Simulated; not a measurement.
# How long does HSE06 take for MgCdO2?

The system is a crystal of composition MgCdO2. A run at the HSE06 level (4 atoms, 6×6×4 k mesh) needed 58 s, on 2 threads of an Arm Neoverse V1. Every run below took under a minute.

Cell: 4 atoms, space group P4/mmm, edges of 3.197, 3.197 and 4.524 Å, angles of 90°, 11.56 Å³ per atom. Single points with forces and stress, computed with an electronic-structure code. Settings: no spin polarisation. Hardware for each run: 2 threads of an Arm Neoverse V1.
- PBE (plane waves to 420 eV with PAW; 8×8×6 mesh; also bands on a path): 3.1 s; gap 0.45 eV, pressure 5.0 GPa
- r²SCAN (plane waves to 500 eV with PAW; 6×6×6 mesh): 3.6 s; gap 1.06 eV, pressure 0.0 GPa
- HSE06 (plane waves to 420 eV with PAW; 6×6×4 mesh; also bands on a path and fields on a grid): 58 s; gap 1.90 eV, pressure −0.5 GPa
- PBE0 (plane waves to 420 eV with PAW; 6×6×4 mesh; also bands on a path): 58 s; gap 2.60 eV, pressure −0.5 GPa

No ratio to PBE is drawn for r²SCAN, HSE06 or PBE0, since the runs differ in settings.

Starting cell: 4 atoms, space group P4/mmm, edges of 3.234, 3.234 and 4.573 Å, angles of 90°, 11.96 Å³ per atom. Relaxation of cell and atoms, computed with an electronic-structure code. Further output: fields on a grid. Settings: plane waves to 500 eV with PAW; an 8×8×6 k mesh; no spin polarisation. r²SCAN took 20 s on 2 threads of an Arm Neoverse V1. Result: relaxed volume 11.56 Å³/atom, gap 1.06 eV.

The HSE06 run was launched with `dft run input.yaml --threads 2 --pin off --max-ram 2211MiB --backend cpu --events-out ev --progress --plain --runs-dir out`.

Each time is the wall time of a single run on a host shared with other jobs, which makes it rough. The program was a development build of December 2026, and later builds may differ in speed. Gaps are read on the k mesh, which can miss the band edges. The results hold for the settings shown, and need not be converged.
